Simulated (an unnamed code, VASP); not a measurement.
# MgCu2SnS4: results and run times by method

The system is a crystal of composition MgCu2SnS4. A run at the HSE06 level (8 atoms, 4×4×4 k mesh) took 51 s in the unnamed code, on 8 threads of an Intel Xeon 6975P-C (Granite Rapids).

Cell: 8 atoms, space group I-4, edges of 6.703 Å, angles of 132.3°, 132.3° and 69.8°, 20.22 Å³ per atom. Single points with bands on a path, computed with the unnamed code. Settings: no spin polarisation.

| Method | Basis | k mesh | Gap (eV) | Pressure (GPa) | Largest force (eV/Å) | Wall time | Hardware | Notes |
| --- | --- | --- | --- | --- | --- | --- | --- | --- |
| PBEsol | PAW, 420 eV | 4×4×4 | 0.30 | 0.0 | 0.011 | 1.5 s | 8 threads, Intel Xeon 6975P-C (Granite Rapids) | also forces and stress |
| r²SCAN | PAW, 500 eV | 10×10×10 | 0.63 | 1.2 | 0.269 | 79 s | 4 threads, Intel Xeon at 2.7 GHz | also forces and stress |
| HSE06 | PAW, 420 eV | 4×4×4 | 1.44 | – | – | 51 s | 8 threads, Intel Xeon 6975P-C (Granite Rapids) |  |

No ratio to PBEsol is drawn for r²SCAN or HSE06, since the runs differ in hardware or settings. From PBEsol to HSE06 the gap goes from 0.30 to 1.44 eV.

Starting cell: 8 atoms, space group I-4, edges of 6.704 Å, angles of 132.3°, 132.3° and 69.8°, 20.22 Å³ per atom. Relaxation of cell and atoms, run with VASP 6.6.1. Settings: plane waves to 660 eV with PAW (Cu, Mg, S, Sn_d); a 6×6×6 k mesh; no spin polarisation; r²SCAN+rVV10. Result: relaxed volume 20.35 Å³/atom, gap 0.71 eV.

r²SCAN+rVV10 includes a first relaxation with PBE.

The HSE06 run was launched with `dft run input.yaml --threads 8 --pin off --max-ram 22528MiB --backend cpu --events-out ev --progress --plain --runs-dir out`.

Each time is the wall time of a single run on a host shared with other jobs, which makes it rough. The times of the unnamed code are those of a development build of December 2026. Gaps are read on the k mesh, which can miss the band edges. The results hold for the settings shown, and need not be converged.
